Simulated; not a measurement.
How long does r²SCAN take for C6H6SSi?

C6H6SSi (SMILES C#CC=C(C#C)S[SiH3]) has 14 atoms, and is taken here as neutral and with spin multiplicity 1. A run at the r²SCAN-D4/def2-SVP level (150 basis functions) took 1.6 s, on 4 threads of an Arm Neoverse V2. Every run below took under ten seconds.

Neighbour distances include: Si–S 2.15 Å, C–S 1.78 Å, C–C 1.20 to 1.41 Å, Si–H 1.45 to 1.46 Å. Single points, computed with an electronic-structure code. Each run used 4 threads of an Arm Neoverse V2.

Method     Basis                     Energy (hartree)  Wall time  Notes
r²SCAN-D4  def2-SVP (150 functions)  −919.20267        1.6 s      no search from other starts
HF         STO-3G (54 functions)     −906.50881        0.20 s

No ratio is drawn from the two times, since the runs differ in settings.

The r²SCAN-D4/def2-SVP run was launched with:
    dft run input.yaml --threads 4 --pin off --max-ram 7830MiB --events-out events.jsonl --progress --plain --runs-dir runs

Times are wall-clock times, each measured once on a host shared with other jobs, which makes it rough. The times of the program are those of a development build of December 2026. Unless noted, its times include a search for a lower state from other starts. The results hold for the settings shown, and need not be converged.
